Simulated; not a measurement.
# What r²SCAN and CCSD(T) cost for C4H9FSi

C4H9FSi (SMILES C=C[Si](C)(C)F) has 15 atoms, and is taken here as neutral and with spin multiplicity 1. A run at the CCSD(T)/def2-SVP level (133 basis functions) needed 11 s, on 2 threads of an Intel Xeon 6975P-C (Granite Rapids). Every run below took under a minute.

Neighbour distances: Si–F 1.64 Å, Si–C 1.87 Å, C–C 1.34 Å, C–H 1.10 Å. Single points, computed with an electronic-structure code. Hardware for each run: 2 threads of an Intel Xeon 6975P-C (Granite Rapids).

| Method | Basis | Energy (hartree) | Correlation energy (hartree) | HOMO–LUMO gap (eV) | Dipole (D) | Wall time | Notes |
| --- | --- | --- | --- | --- | --- | --- | --- |
| PBE0 | def2-SVPD (199 functions) | −546.56659 | – | 7.44 | 1.91 | 5.7 s | also forces |
| MP2 | def2-TZVPP (323 functions) | −546.32997 | −1.04918 | – | – | 8.4 s | 10 frozen orbitals |
| CCSD(T) | def2-SVP (133 functions) | −545.79784 | −0.92638 | – | – | 11 s | 10 frozen orbitals |

No ratio to PBE0/def2-SVPD is drawn for MP2/def2-TZVPP or CCSD(T)/def2-SVP, since the runs differ in settings.

Another geometry was used too. Neighbour distances: Si–F 1.63 Å, Si–C 1.88 to 1.90 Å, C–C 1.32 Å, C–H 1.08 to 1.09 Å. Single point, computed with an electronic-structure code. Settings: def2-SVP (133 functions); no search from other starts. r²SCAN-D4 took 1.6 s on 2 threads of an Intel Xeon 6975P-C (Granite Rapids). Result: energy −546.78843 hartree, HOMO–LUMO gap 5.81 eV.

The CCSD(T)/def2-SVP run was launched with `dft run input.yaml --threads 2 --pin off --max-ram 5220MiB --events-out events.jsonl --progress --plain --runs-dir runs`.

Each time is the wall time of a single run on a host shared with other jobs, which makes it rough. The times of the program are those of a development build of December 2026. Unless noted, its times include a search for a lower state from other starts. Results belong to these settings; their convergence is not shown here.
